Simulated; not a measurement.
LuH2 at 2 levels of theory: results, times and hardware

The system is a crystal of composition LuH2. A run at the r²SCAN level (6 atoms, 12×12×6 k mesh) finished in 64 s, on 1 thread of an Intel Xeon at 2.5 GHz (Skylake/Cascade Lake). Every run below took under five minutes.

Cell: 6 atoms, space group P6_3mc, edges of 3.527, 3.527 and 6.174 Å, angles of 90°, 90° and 120°, 11.09 Å³ per atom. Single points with forces and stress, run with an electronic-structure code. Settings: a 12×12×6 k mesh; no spin polarisation. Each one ran with 1 thread of an Intel Xeon at 2.5 GHz (Skylake/Cascade Lake).

Method  Basis        Gap (eV)  Pressure (GPa)  Largest force (eV/Å)  Wall time  Notes
PBE     PAW, 420 eV  none      0.0             0.000                 3.4 min    also bands on a path, DOS, Bader charges, populations and fields on a grid
r²SCAN  PAW, 500 eV  none      −1.2            0.078                 64 s

No ratio is drawn from the two times, since the runs differ in settings.

The r²SCAN run was launched with:
    dft run input.yaml --threads 1 --pin off --max-ram 2560MiB --backend cpu --events-out ev --progress --plain --runs-dir out

Times are wall-clock times, each measured once on a shared host, where other jobs can slow it. The program was a development build of December 2026, and later builds may differ in speed. The results hold for the settings shown, and need not be converged.
